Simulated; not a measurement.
# CHBBrCl: results and run times by method

CHBBrCl (SMILES ClC=BBr) has 5 atoms, and is taken here as neutral and with spin multiplicity 1. A run at the CCSD(T)/def2-TZVP level (153 basis functions) needed 72 s, on 1 thread of an Arm Neoverse V1.

Neighbour distances: B–Br 1.83 Å, C–Cl 1.74 Å, B–C 1.40 Å, C–H 1.09 Å. Single points, run with an electronic-structure code. Hardware for each run: 1 thread of an Arm Neoverse V1.
- PBE0 (def2-TZVPD, 186 functions; also forces): 12 s; energy −3097.37933 hartree, HOMO–LUMO gap 4.16 eV, dipole 2.31 D
- CCSD(T) (def2-TZVP, 153 functions; 16 frozen orbitals): 72 s; energy −3095.81005 hartree, correlation energy −0.76655 hartree

No ratio is drawn from the two times, since the runs differ in settings.

Another geometry was used too. Neighbour distances: B–Br 1.80 Å, C–Cl 1.76 Å, B–C 1.39 Å, C–H 1.08 Å. Single point, run with an electronic-structure code. Settings: def2-SVP (83 functions); no search from other starts. r²SCAN-D4 took 2.5 s on 1 thread of an Arm Neoverse V1. Result: energy −3097.29013 hartree.

The CCSD(T)/def2-TZVP run was launched with `dft run input.yaml --threads 1 --pin off --max-ram 2610MiB --events-out events.jsonl --progress --plain --runs-dir runs`.

Each time is the wall time of a single run on a shared host, where other jobs can slow it. The times of the program are those of a development build of December 2026. Unless noted, its times include a search for a lower state from other starts. Results belong to these settings; their convergence is not shown here.
